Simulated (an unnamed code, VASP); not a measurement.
# What PBE and r²SCAN cost for C8H16O16

The system is a disordered cell of composition C8H16O16. A run at the r²SCAN-D3(BJ) level (40 atoms, 1×1×1 k mesh) took 3.8 min in VASP, with 1 MPI rank on an Intel Xeon.

Starting cell: 40 atoms, edges of 7.388 Å, angles of 90°, 10.08 Å³ per atom. Relaxation of the atoms, computed with the unnamed code. Settings: plane waves to 420 eV with PAW; a 1×1×1 k mesh; no spin polarisation; PBE-D3(BJ). Result: gap 4.43 eV.

Another structure of this composition: 40 atoms, edges of 7.958 Å, angles of 90°, 12.60 Å³ per atom. Single point with forces and stress, run with VASP 6.6.1. Settings: plane waves to 580 eV with PAW (C, H, O); a 1×1×1 k mesh; no spin polarisation. r²SCAN-D3(BJ) took 3.8 min with 1 MPI rank on an Intel Xeon. Result: gap 3.10 eV, pressure −1.2 GPa, largest force 6.177 eV/Å.

The forces show that the atoms are well away from equilibrium. The time of r²SCAN-D3(BJ) includes a first step with PBE, which took 65 s.

Each step of the r²SCAN-D3(BJ) run was launched with `mpirun -np 1 vasp_gam > vasp.out`.

Times are wall-clock times, each measured once on a host shared with other jobs, which makes it rough. The unnamed code was a development build of December 2026. Gaps lie between the cell's highest filled and lowest empty level on the k mesh. The 1×1×1 mesh is coarse, and a denser one would cost more. Results belong to these settings; their convergence is not shown here.
